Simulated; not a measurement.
# Al13B3N16 at 2 levels of theory: results, times and hardware

The system is a periodic cell of composition Al13B3N16. A run at the HSE06 level (96 atoms, 1×1×1 k mesh) finished in 3.1 min, on 7 threads of an Arm Neoverse V2.

Starting cell: 96 atoms, space group P1, edges of 9.015, 10.410 and 9.671 Å, angles of 90°, 9.45 Å³ per atom. Relaxation of the atoms and part of the cell, run with an electronic-structure code. Further output: populations. Settings: plane waves to 420 eV with PAW; a 1×1×1 shifted k mesh; no spin polarisation. PBEsol took 45 s on 7 threads of an Arm Neoverse V2. Result: relaxed volume 9.51 Å³/atom, gap 5.16 eV.

Another cell: 96 atoms, space group P1, edges of 8.994, 10.474 and 9.689 Å, angles of 90°, 9.51 Å³ per atom. Single point with forces, populations and analysis of states, run with an electronic-structure code. Settings: plane waves to 420 eV with PAW; a 1×1×1 k mesh; no spin polarisation. HSE06 took 3.1 min on 7 threads of an Arm Neoverse V2. Result: gap 5.68 eV, largest force 0.346 eV/Å.

The HSE06 run was launched with `dft run in.yaml --threads 7 --pin off --max-ram 13300MiB --runs-dir r --events-out ev --progress --plain`.

Each time is the wall time of a single run on a shared host, where other jobs can slow it. The times of the program are those of a development build of December 2026. Gaps are read on the k mesh, which can miss the band edges. The 1×1×1 mesh is coarse, and a denser one would cost more. Results belong to these settings; their convergence is not shown here.
